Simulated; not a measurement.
CuSiNHO at 3 levels of theory: results, times and hardware

CuSiNHO (SMILES [NH][Cu-][Si+]=O) has 5 atoms, and is taken here as neutral and with spin multiplicity 2. A run at the CCSD(T)/def2-SVP level (82 basis functions) took 1.9 min, on 1 thread of an AMD EPYC (Zen 3). Every run below took under five minutes.

Neighbour distances: Cu–Si 2.20 Å, Cu–N 1.84 Å, Si–O 1.52 Å, N–H 1.04 Å. Single points, run with an electronic-structure code. Settings: unrestricted. Each one ran with 1 thread of an AMD EPYC (Zen 3).

Method   Basis                       Energy (hartree)  Correlation energy (hartree)  Dipole (D)  Wall time  Notes
PBE0     def2-TZVPD (177 functions)  −2060.09474       –                             0.92        50 s       also forces
MP2      def2-TZVPP (182 functions)  −2059.17599       −1.42425                      –           3.5 min    12 frozen orbitals
CCSD(T)  def2-SVP (82 functions)     −2058.08049       −0.83812                      –           1.9 min    12 frozen orbitals

No ratio to PBE0/def2-TZVPD is drawn for MP2/def2-TZVPP or CCSD(T)/def2-SVP, since the runs differ in settings.

The CCSD(T)/def2-SVP run was launched with:
    dft run input.yaml --threads 1 --pin off --max-ram 2610MiB --events-out events.jsonl --progress --plain --runs-dir runs

Times are wall-clock times, each measured once on a host shared with other jobs, which makes it rough. The times of the program are those of a development build of December 2026. Unless noted, its times include a search for a lower state from other starts. Results belong to these settings; their convergence is not shown here.
